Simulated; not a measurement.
# Timings for BSiHO: PBE, CCSD(T) and more

BSiHO has 4 atoms, and is taken here as neutral and with spin multiplicity 3, which need not be its ground state. A run at the CCSD(T)/def2-QZVPP level (214 basis functions) finished in 33 s, on 4 threads of an Arm Neoverse V2. Every run below took under a minute.

Neighbour distances: Si–O 1.90 Å, B–Si 2.09 Å, B–O 1.28 Å, B–H 1.18 Å. Single points, run with an electronic-structure code.

| Method | Basis | Energy (hartree) | Correlation energy (hartree) | Dipole (D) | Wall time | Hardware | Notes |
| --- | --- | --- | --- | --- | --- | --- | --- |
| BLYP | cc-pVDZ (51 functions) | −390.09040 | – | – | 1.2 s | 1 thread, Arm Neoverse V2 | unrestricted |
| PBE | cc-pVDZ (51 functions) | −389.84470 | – | – | 1.3 s | 1 thread, Arm Neoverse V2 | unrestricted |
| r²SCAN | cc-pVDZ (51 functions) | −390.03067 | – | 1.43 | 3.7 s | 1 thread, Arm Neoverse V2 | unrestricted; also forces |
| HF | cc-pVDZ (51 functions) | −389.02164 | – | – | 0.45 s | 1 thread, Arm Neoverse V2 | unrestricted |
| B3LYP | cc-pVDZ (51 functions) | −390.12981 | – | – | 1.6 s | 1 thread, Arm Neoverse V2 | unrestricted |
| PBE0 | cc-pVDZ (51 functions) | −389.87179 | – | 1.45 | 1.9 s | 1 thread, Arm Neoverse V2 | unrestricted; also forces |
| ωB97X-V | cc-pVDZ (51 functions) | −390.02080 | – | – | 7.0 s | 1 thread, Arm Neoverse V2 | unrestricted |
| B2PLYP | cc-pVDZ (51 functions) | −389.89148 | – | – | 1.9 s | 1 thread, Arm Neoverse V2 | 7 frozen orbitals; unrestricted |
| MP2 | 6-31G (33 functions) | −389.13643 | −0.21622 | – | 0.48 s | 1 thread, Arm Neoverse V2 | 7 frozen orbitals; restricted open-shell; also forces |
| RPA@PBE | cc-pVDZ (51 functions) | −389.52899 | −0.53776 | – | 2.1 s | 1 thread, Arm Neoverse V2 | 7 frozen orbitals; unrestricted |
| FIC-NEVPT4(SD)(6,7) | STO-3G (20 functions) | −384.46077 | – | – | 1.4 s | 1 thread, Arm Neoverse V2 | frozen core; restricted open-shell |
| CCSD(T) | cc-pVDZ (51 functions) | −389.38001 | −0.35837 | – | 7.5 s | 1 thread, Arm Neoverse V2 | 7 frozen orbitals; unrestricted; also forces |
| CCSD(T) | def2-TZVPP (118 functions) | −389.50673 | −0.43906 | – | 16 s | 1 × NVIDIA H100 + 2 threads, AMD EPYC 7R13 (Zen 3) | 7 frozen orbitals; unrestricted |
| CCSD(T) | def2-QZVPP (214 functions) | −389.54771 | −0.46651 | – | 33 s | 4 threads, Arm Neoverse V2 | 7 frozen orbitals; unrestricted |
| CCSDT(Q) | cc-pVDZ (51 functions) | −389.38248 | −0.36084 | – | 59 s | 1 thread, Arm Neoverse V2 | 7 frozen orbitals; unrestricted |

No ratio to PBE/cc-pVDZ is drawn for the higher levels, because of different hardware or settings or searches for a lower state. CCSDT(Q)/cc-pVDZ lies 2.47 millihartree below CCSD(T)/cc-pVDZ.

The CCSD(T)/def2-QZVPP run was launched with `dft run in.yaml --threads 4 --pin off --events-out ev --progress --plain --max-ram 9574MiB`.

Each time is the wall time of a single run on a host shared with other jobs, which makes it rough. Other jobs may have used the GPU too. The times of the program are those of a development build of December 2026. Unless noted, its times include a search for a lower state from other starts. Results belong to these settings; their convergence is not shown here.
